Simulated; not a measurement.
How long does CCSD(T) take for Cu2H4?

Cu2H4 has 6 atoms, and is taken here with a charge of −1 and with spin multiplicity 2. A run at the CCSD(T)/def2-TZVPD level (132 basis functions) finished in 43 s, on 4 threads of an Intel Xeon Platinum 8259CL (Cascade Lake), building on an earlier run.

Neighbour distances: Cu–Cu 2.33 Å, Cu–H 1.50 to 1.66 Å. Single points, computed with an electronic-structure code. Settings: def2-TZVPD (132 functions); unrestricted. Each run used 4 threads of an Intel Xeon Platinum 8259CL (Cascade Lake).

Method     Energy (hartree)  Correlation energy (hartree)  Wall time  Notes
PBE-D4     −3282.94860       –                             3.3 s      no search from other starts; started from an earlier run
r²SCAN-D4  −3283.41089       –                             7.0 s      no search from other starts; started from an earlier run
PBE0-D4    −3282.92925       –                             9.0 s
CCSD(T)    −3280.99896       −0.90812                      43 s       18 frozen orbitals; no search from other starts; started from an earlier run

No ratio to PBE-D4 is drawn for r²SCAN-D4, PBE0-D4 or CCSD(T), because of different settings or a start from an earlier run. The highest filled level lies above zero in at least one run, where the extra charge is then held only by the finite basis.

The CCSD(T) run was launched with:
    dft run in.yaml --threads 4 --pin off --events-out ev --progress --plain --max-ram 3916MiB

Times are wall-clock times, each measured once on a host shared with other jobs, which makes it rough. The times of the program are those of a development build of December 2026. Unless noted, its times include a search for a lower state from other starts. The results hold for the settings shown, and need not be converged.
